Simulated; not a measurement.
# InSn19H30: results and run times by method

InSn19H30 has 50 atoms, and is taken here with a charge of −1 and with spin multiplicity 1. A run at the PBE0-D4/def2-SVP level (670 basis functions) took 6.5 s, on one NVIDIA H100 GPU and 4 threads of an AMD EPYC 7R13 (Zen 3).

Neighbour distances: Sn–Sn 2.81 to 2.85 Å, In–Sn 2.81 to 3.00 Å, Sn–H 1.73 to 1.75 Å, In–H 1.77 Å. Single points, computed with an electronic-structure code. Settings: def2-SVP (670 functions); no search from other starts; density fitting; core potential. Each run used one NVIDIA H100 GPU and 4 threads of an AMD EPYC 7R13 (Zen 3).
- PBE-D4 (started from an earlier run): 5.5 s; energy −4280.22201 hartree, HOMO–LUMO gap 1.49 eV
- BHLYP-D4 (started from an earlier run): 8.5 s; energy −4278.95493 hartree, HOMO–LUMO gap 4.22 eV
- PBE0-D4: 6.5 s; energy −4280.46028 hartree, HOMO–LUMO gap 2.87 eV

No ratio to PBE-D4 is drawn for BHLYP-D4 or PBE0-D4, because of different settings or a start from an earlier run.

The PBE0-D4 run was launched with `dft run in.yaml --threads 4 --pin off --events-out ev --progress --plain --max-ram 46080MiB --backend cuda --devices 0, --max-vram 37GiB`.

Times are wall-clock times, each measured once on a shared host, where other jobs can slow it. Other jobs may have used the GPU too. The times of the program are those of a development build of December 2026. Results belong to these settings; their convergence is not shown here.
